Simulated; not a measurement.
# How long does r²SCAN take for MoF4?

The system is a periodic cell of composition MoF4. A run at the r²SCAN level (10 atoms, 6×6×6 k mesh) took 12 min, on 4 threads of an Intel Xeon Platinum 8259CL (Cascade Lake).

Cell: 10 atoms, edges of 4.997, 5.302 and 6.647 Å, angles of 113.3°, 107.7° and 90°, 15.27 Å³ per atom. Single points with populations, computed with an electronic-structure code. Settings: a 6×6×6 k mesh; spin-polarised. Hardware for each run: 4 threads of an Intel Xeon Platinum 8259CL (Cascade Lake).
- PBE (plane waves to 420 eV with PAW; started from an earlier run; also analysis of states): 54 s; gap 0.99 eV
- r²SCAN (plane waves to 500 eV with PAW; also forces, stress, bands on a path, DOS, Bader charges and fields on a grid): 12 min; gap 1.66 eV, pressure −3.1 GPa, largest force 0.327 eV/Å

No cost ratio is given, since the runs differ in settings.

The r²SCAN run was launched with `dft run input.yaml --threads 4 --pin off --max-ram 8192MiB --backend cpu --events-out ev --progress --plain --runs-dir out`.

Times are wall-clock times, each measured once on a shared host, where other jobs can slow it. The program was a development build of December 2026, and later builds may differ in speed. With spin, its times can include a search for a lower state. Gaps are read on the k mesh, which can miss the band edges. Some runs may not have reached the lowest state. Results belong to these settings; their convergence is not shown here.
